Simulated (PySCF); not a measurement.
The cost of calculations on C3H13GeNSi

C3H13GeNSi (SMILES CC(C)[N]([SiH3])[GeH3]) has 19 atoms, and is taken here as neutral and with spin multiplicity 1. An NMR calculation at the B3LYP/pcSseg-1 level (198 basis functions) finished in 27 s in PySCF, on 1 thread of an Arm Neoverse V2. Every run below took under a minute.

Neighbour distances include: Ge–N 1.85 Å, Si–N 1.74 Å, C–N 1.47 Å, C–C 1.52 to 1.53 Å. NMR calculations, run with PySCF 2.14.0 (with in-house routines). Settings: pcSseg-1 (198 functions); density fitting. Hardware for each run: 1 thread of an Arm Neoverse V2.

Method  Mean C shielding (ppm)  Mean H shielding (ppm)  HOMO–LUMO gap (eV)  Wall time  Notes
B3LYP   144.9                   28.46                   6.74                27 s
PBE0    151.0                   28.33                   7.14                27 s       also field gradients

No ratio is drawn from the two times, since the runs differ in settings.

Times are wall-clock times, each measured once on a shared host, where other jobs can slow it. The results hold for the settings shown, and need not be converged.
